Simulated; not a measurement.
# Timings for CH5FGaGe: HF and r²SCAN

CH5FGaGe has 9 atoms, and is taken here with a charge of +1 and with spin multiplicity 1. A run at the r²SCAN-D4/def2-SVP level (117 basis functions) needed 3.9 s, on 2 threads of an AMD EPYC 7R43 (Zen 3). Every run below took under ten seconds.

Neighbour distances: Ga–F 1.96 Å, Ge–C 1.99 Å, Ga–H 1.54 Å, C–H 1.10 Å. No bond of normal length joins CH3Ge and GaH2F, which come within 2.23 Å. Single points, computed with an electronic-structure code. Each run used 2 threads of an AMD EPYC 7R43 (Zen 3).

| Method | Basis | Energy (hartree) | HOMO–LUMO gap (eV) | Wall time | Notes |
| --- | --- | --- | --- | --- | --- |
| r²SCAN-D4 | def2-SVP (117 functions) | −4141.86904 | 3.00 | 3.9 s | no search from other starts |
| HF | STO-3G (51 functions) | −4090.79665 | – | 0.87 s |  |

No cost ratio is given, since the runs differ in settings.

The r²SCAN-D4/def2-SVP run was launched with `dft run input.yaml --threads 2 --pin off --max-ram 4350MiB --events-out events.jsonl --progress --plain --runs-dir runs`.

Each time is the wall time of a single run on a host shared with other jobs, which makes it rough. The times of the program are those of a development build of December 2026. Unless noted, its times include a search for a lower state from other starts. The results hold for the settings shown, and need not be converged.
